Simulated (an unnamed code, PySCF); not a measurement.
The cost of calculations on C3H3NS

C3H3NS has 8 atoms, and is taken here with a charge of +1 and with spin multiplicity 2. A run at the RPA@PBE/6-31G* level (85 basis functions) took 12 s in the unnamed code, on 1 thread of an Intel Xeon Platinum 8488C (Sapphire Rapids).

Neighbour distances: C–S 1.70 to 1.72 Å, C–N 1.30 to 1.36 Å, C–C 1.36 Å, C–H 1.08 Å. Single point, run with the unnamed code. Settings: 6-31G* (85 functions); unrestricted. RPA@PBE (9 frozen orbitals) took 12 s on 1 thread of an Intel Xeon Platinum 8488C (Sapphire Rapids). Result: energy −567.94293 hartree, correlation energy −1.01095 hartree.

Another geometry was used too. Neighbour distances: C–S 1.72 to 1.73 Å, C–N 1.30 to 1.37 Å, C–C 1.37 Å, C–H 1.09 Å. Single point, run with PySCF 2.14.0 (with in-house routines). Settings: ma-def2-TZVP (199 functions); unrestricted; density fitting; PBE0-D3(BJ). Result: energy −568.45233 hartree.

The RPA@PBE/6-31G* run was launched with:
    dft run run.yaml --threads 1 --pin off --max-ram 3480MiB --events-out events.jsonl --progress --plain --runs-dir runs

Each time is the wall time of a single run on a host shared with other jobs, which makes it rough. The unnamed code was a development build of December 2026, and later builds may differ in speed. Unless noted, its times include a search for a lower state from other starts. Results belong to these settings; their convergence is not shown here.
